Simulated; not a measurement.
# Timings for C7H7ClO: r²SCAN, CCSD(T) and more

C7H7ClO (SMILES CC1=CC(C=O)C(Cl)=C1) has 16 atoms, and is taken here as neutral and with spin multiplicity 1. A run at the CCSD(T)/def2-SVP level (165 basis functions) needed 2.7 min, on 2 threads of an Arm Neoverse V2. Every run below took under five minutes.

Neighbour distances: C–Cl 1.73 Å, C–O 1.20 Å, C–C 1.35 to 1.53 Å, C–H 1.09 to 1.12 Å. Single points, computed with an electronic-structure code. Each one ran with 2 threads of an Arm Neoverse V2.

| Method | Basis | Energy (hartree) | Correlation energy (hartree) | Wall time | Notes |
| --- | --- | --- | --- | --- | --- |
| MP2 | def2-TZVPP (388 functions) | −805.14732 | −1.53823 | 38 s | 13 frozen orbitals |
| CCSD(T) | def2-SVP (165 functions) | −804.41710 | −1.35344 | 2.7 min | 13 frozen orbitals |

No ratio is drawn from the two times, since the runs differ in settings.

Another geometry was used too. Neighbour distances: C–Cl 1.71 Å, C–O 1.19 Å, C–C 1.34 to 1.52 Å, C–H 1.07 to 1.11 Å. Single point, run with an electronic-structure code. Settings: def2-SVP (165 functions); no search from other starts. r²SCAN-D4 took 5.7 s on 2 threads of an Arm Neoverse V2. Result: energy −805.71148 hartree, HOMO–LUMO gap 3.66 eV.

The CCSD(T)/def2-SVP run was launched with `dft run input.yaml --threads 2 --pin off --max-ram 5220MiB --events-out events.jsonl --progress --plain --runs-dir runs`.

Times are wall-clock times, each measured once on a shared host, where other jobs can slow it. The times of the program are those of a development build of December 2026. Unless noted, its times include a search for a lower state from other starts. Results belong to these settings; their convergence is not shown here.
